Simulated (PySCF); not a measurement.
# C3H4O5S: results and run times by method

C3H4O5S (SMILES O=C(O)C=CS(=O)(=O)O) has 13 atoms, and is taken here as neutral and with spin multiplicity 1. A TDDFT calculation at the PBE0/def2-SVPD level (234 basis functions) needed 31 s in PySCF, on 1 thread of an Intel Xeon 6975P-C (Granite Rapids).

Neighbour distances include: S–O 1.42 to 1.60 Å, C–S 1.79 Å, C–O 1.19 to 1.35 Å, C–C 1.32 to 1.49 Å. TDDFT calculations with polarisability, run with PySCF 2.14.0 (with in-house routines). Settings: def2-SVPD (234 functions); density fitting. Each one ran with 1 thread of an Intel Xeon 6975P-C (Granite Rapids).
- OLYP (3 singlets; Tamm–Dancoff; also fields on a grid): 39 s; lowest singlet excitation 4.51 eV, HOMO–LUMO gap 4.21 eV
- PBE0 (6 singlets and 2 triplets): 31 s; lowest singlet excitation 5.13 eV, HOMO–LUMO gap 6.66 eV

No ratio is drawn from the two times, since the runs differ in settings.

Each time is the wall time of a single run on a host shared with other jobs, which makes it rough. The results hold for the settings shown, and need not be converged.
